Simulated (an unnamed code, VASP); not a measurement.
# Na3CuO2: PBEsol and r²SCAN

The system is a crystal of composition Na3CuO2. A relaxation of cell and atoms at the r²SCAN+rVV10 level (6 atoms, 8×8×2 k mesh) finished in 78 s in the unnamed code, on 2 threads of an Intel Xeon at 2.7 GHz.

Starting cell: 6 atoms, space group P4/mmm, edges of 2.786, 2.786 and 10.412 Å, angles of 90°, 13.47 Å³ per atom. Relaxation of cell and atoms, run with the unnamed code. Further output: fields on a grid. Settings: plane waves to 500 eV with PAW; an 8×8×2 k mesh; no spin polarisation. r²SCAN+rVV10 took 78 s on 2 threads of an Intel Xeon at 2.7 GHz. Result: relaxed volume 13.27 Å³/atom, no gap.

The cell is the same as at the start above. Single point with forces, stress and fields on a grid, run with VASP 6.6.1. Settings: plane waves to 520 eV with PAW (Cu, Na_pv, O); an 8×8×2 k mesh; no spin polarisation; PBEsol with 1 MPI rank on an AMD EPYC 9R45 (Zen 5). Result: no gap, pressure 0.3 GPa, largest force 0.026 eV/Å.

The r²SCAN+rVV10 run was launched with `dft run input.yaml --threads 2 --pin off --max-ram 2211MiB --backend cpu --events-out ev --progress --plain --runs-dir out`.

Times are wall-clock times, each measured once on a shared host, where other jobs can slow it. The times of the unnamed code are those of a development build of December 2026. The results hold for the settings shown, and need not be converged.
